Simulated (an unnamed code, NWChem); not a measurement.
# The cost of calculations on C2H6AlClO

C2H6AlClO (SMILES C[CH2][Al]([OH])[Cl]) has 11 atoms, and is taken here as neutral and with spin multiplicity 1. A run at the CCSD(T)/def2-TZVPP level (261 basis functions) finished in 2.5 min in the unnamed code, on 4 threads of an Arm Neoverse V2.

Neighbour distances include: Al–Cl 2.11 Å, Al–O 1.69 Å, Al–C 1.94 Å, C–C 1.53 Å. Single points, computed with the unnamed code. Each run used 4 threads of an Arm Neoverse V2.

| Method | Basis | Energy (hartree) | Correlation energy (hartree) | HOMO–LUMO gap (eV) | Dipole (D) | Wall time | Notes |
| --- | --- | --- | --- | --- | --- | --- | --- |
| BLYP-D4 | def2-TZVPP (261 functions) | −857.86197 | – | 5.70 | – | 2.1 s |  |
| revPBE-D4 | def2-TZVPP (261 functions) | −857.73590 | – | 5.85 | – | 1.9 s |  |
| B97M-V | def2-TZVPP (261 functions) | −857.70811 | – | 6.28 | – | 9.0 s |  |
| r²SCAN-D4 | def2-TZVPP (261 functions) | −857.76536 | – | 6.48 | 0.78 | 4.6 s | also forces |
| HSE06-D4 | def2-TZVPP (261 functions) | −857.44394 | – | 7.11 | – | 3.3 s |  |
| PBE0-D4 | def2-TZVPP (261 functions) | −857.46658 | – | 7.88 | – | 3.0 s |  |
| ωB97X-V | def2-TZVPP (261 functions) | −857.74961 | – | 12.14 | – | 7.5 s |  |
| B2PLYP | def2-TZVPP (261 functions) | −857.53742 | – | – | – | 5.5 s | 13 frozen orbitals |
| MP2 | def2-QZVPP (491 functions) | −856.69517 | −0.92608 | – | – | 20 s | 13 frozen orbitals |
| RPA@PBE | def2-TZVPP (261 functions) | −857.09293 | −1.40456 | – | – | 6.0 s | 13 frozen orbitals |
| CCSD(T) | def2-TZVPP (261 functions) | −856.67983 | −0.93809 | – | – | 2.5 min | 13 frozen orbitals |

At the same numerical settings on the same kind of machine, B2PLYP/def2-TZVPP took about 2.6 times as long as BLYP-D4/def2-TZVPP, RPA@PBE/def2-TZVPP about 2.9 times and CCSD(T)/def2-TZVPP about 72 times. No ratio to BLYP-D4/def2-TZVPP is drawn for r²SCAN-D4/def2-TZVPP or MP2/def2-QZVPP, since the runs differ in settings.

Neighbour distances include: Al–Cl 2.11 Å, Al–O 1.69 Å, Al–C 1.94 Å, C–C 1.53 Å. Single points, computed with NWChem 7.3.0. Hardware for each run: 1 thread of an AMD EPYC 7R43 (Zen 3).

| Method | Basis | Energy (hartree) | HOMO–LUMO gap (eV) | Dipole (D) | Notes |
| --- | --- | --- | --- | --- | --- |
| PBE | 6-31G* (90 functions) | −857.23505 | 5.82 | 1.06 | also forces |
| B3LYP | 6-31G* (90 functions) | −857.80114 | 7.45 | 1.00 | also forces |
| B2PLYP | 6-31G** (108 functions) | −857.34806 | – | – | 13 frozen orbitals |

No ratio to PBE/6-31G* is drawn for B3LYP/6-31G* or B2PLYP/6-31G**, because of different settings or possibly different loads on the hosts.

The CCSD(T)/def2-TZVPP run was launched with `dft run in.yaml --threads 4 --pin off --events-out ev --progress --plain --max-ram 10444MiB`.

Times are wall-clock times, each measured once on a shared host, where other jobs can slow it. The times of the unnamed code are those of a development build of December 2026. Unless noted, its times include a search for a lower state from other starts. The results hold for the settings shown, and need not be converged.
